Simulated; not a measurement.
# Timings for WN4H6: PBE, PBE0 and more

WN4H6 has 11 atoms, and is taken here with a charge of +1 and with spin multiplicity 2. A run at the PBE0-D4/def2-TZVP level (200 basis functions) took 5.5 s, on 4 threads of an Arm Neoverse V2, building on an earlier run. Every run below took under ten seconds.

Neighbour distances: W–N 1.66 to 1.96 Å, N–H 1.01 to 1.02 Å. Single points, run with an electronic-structure code. Settings: def2-TZVP (200 functions); unrestricted; no search from other starts; core potential; started from an earlier run. Each run used 4 threads of an Arm Neoverse V2.

| Method | Energy (hartree) | Wall time |
| --- | --- | --- |
| PBE-D4 | −289.41734 | 4.0 s |
| r²SCAN-D4 | −289.53603 | 9.0 s |
| PBE0-D4 | −289.34029 | 5.5 s |

No ratio to PBE-D4 is drawn for r²SCAN-D4 or PBE0-D4, because of a start from an earlier run.

The PBE0-D4 run was launched with `dft run in.yaml --threads 4 --pin off --events-out ev --progress --plain --max-ram 3916MiB`.

Each time is the wall time of a single run on a host shared with other jobs, which makes it rough. The times of the program are those of a development build of December 2026. Results belong to these settings; their convergence is not shown here.
